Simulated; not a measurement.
# How long does RPA@PBE take for CoHCl2?

CoHCl2 has 4 atoms, and is taken here with a charge of +1 and with spin multiplicity 4, which need not be its ground state. A run at the RPA@PBE/def2-SVP level (72 basis functions) finished in 36 s, on 1 thread of an AMD EPYC 7R13 (Zen 3). Every run below took under five minutes.

Neighbour distances: Co–Cl 2.10 Å, Co–H 1.63 Å. Single points, run with an electronic-structure code. Settings: def2-SVP (72 functions); unrestricted. Each one ran with 1 thread of an AMD EPYC 7R13 (Zen 3).

| Method | Energy (hartree) | Correlation energy (hartree) | Wall time | Notes |
| --- | --- | --- | --- | --- |
| BLYP | −2303.06000 | – | 25 s |  |
| PBE | −2302.37075 | – | 26 s |  |
| r²SCAN | −2302.90763 | – | 61 s | also forces |
| HF | −2300.15525 | – | 49 s |  |
| B3LYP | −2303.01990 | – | 24 s |  |
| PBE0 | −2302.40853 | – | 24 s | also forces |
| ωB97M-V | −2302.80182 | – | 2.0 min | also forces |
| B2PLYP | −2302.31890 | – | 92 s | 19 frozen orbitals |
| RPA@PBE | −2300.88565 | −0.94761 | 36 s | 19 frozen orbitals |

No ratio to PBE is drawn for the higher levels, because of different settings or searches for a lower state. ⟨S²⟩ of the unrestricted determinant reaches 4.65, against 3.75 for a pure spin state.

The RPA@PBE run was launched with `dft run in.yaml --threads 1 --pin off --events-out ev --progress --plain --max-ram 4096MiB --backend cpu`.

Times are wall-clock times, each measured once on a shared host, where other jobs can slow it. The times of the program are those of a development build of December 2026. Unless noted, its times include a search for a lower state from other starts. Results belong to these settings; their convergence is not shown here.
